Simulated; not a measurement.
# C8Ta at 4 levels of theory: results, times and hardware

C8Ta has 9 atoms, and is taken here as neutral and with spin multiplicity 2. A run at the MP2/def2-TZVPP level (304 basis functions) finished in 2.4 min, on 4 threads of an Arm Neoverse V2.

Neighbour distances: Ta–C 1.87 to 1.95 Å, C–C 1.28 to 1.87 Å. Single points, run with an electronic-structure code. Settings: core potential. Each one ran with 4 threads of an Arm Neoverse V2.
- PBE-D4 (def2-TZVP, 288 functions; unrestricted; no search from other starts; started from an earlier run): 10 s; energy −361.24578 hartree
- r²SCAN-D4 (def2-TZVP, 288 functions; unrestricted; no search from other starts; started from an earlier run): 50 s; energy −361.41801 hartree
- PBE0-D4 (def2-TZVP, 288 functions; unrestricted; no search from other starts): 45 s; energy −361.16430 hartree
- MP2 (def2-TZVPP, 304 functions; 8 frozen orbitals; restricted open-shell; also forces): 2.4 min; energy −360.55892 hartree, correlation energy −1.63191 hartree

No ratio to PBE-D4/def2-TZVP is drawn for r²SCAN-D4/def2-TZVP, PBE0-D4/def2-TZVP or MP2/def2-TZVPP, because of different settings or a start from an earlier run.

The MP2/def2-TZVPP run was launched with `dft run in.yaml --threads 4 --pin off --events-out ev --progress --plain --max-ram 4787MiB`.

Each time is the wall time of a single run on a host shared with other jobs, which makes it rough. The times of the program are those of a development build of December 2026. Unless noted, its times include a search for a lower state from other starts. Results belong to these settings; their convergence is not shown here.
